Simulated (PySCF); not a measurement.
# What ωB97X-D and PBE0 cost for C11H10F2

C11H10F2 (SMILES C=Cc1cccc2c1CC2C(F)F) has 23 atoms, and is taken here as neutral and with spin multiplicity 1. A run at the PBE0/def2-SVP level (232 basis functions) needed 27 s in PySCF, on 1 thread of an Intel Xeon Platinum 8375C (Ice Lake). Every run below took under five minutes.

Neighbour distances: C–F 1.35 to 1.36 Å, C–C 1.33 to 1.56 Å, C–H 1.08 to 1.10 Å. NMR calculation, run with PySCF 2.14.0 (with in-house routines). Settings: 6-31G* (202 functions); density fitting. ωB97X-D took 61 s on 1 thread of an Intel Xeon Platinum 8375C (Ice Lake). Result: mean C shielding 89.2 ppm, mean H shielding 26.79 ppm, HOMO–LUMO gap 8.95 eV.

The geometry is the same as above. Single point, run with PySCF 2.14.0 (with in-house routines). Settings: def2-SVP (232 functions); density fitting. PBE0 took 27 s on 1 thread of an Intel Xeon Platinum 8375C (Ice Lake). Result: energy −623.67781 hartree, HOMO–LUMO gap 5.49 eV, dipole 1.86 D.

Each time is the wall time of a single run on a host shared with other jobs, which makes it rough. The results hold for the settings shown, and need not be converged.
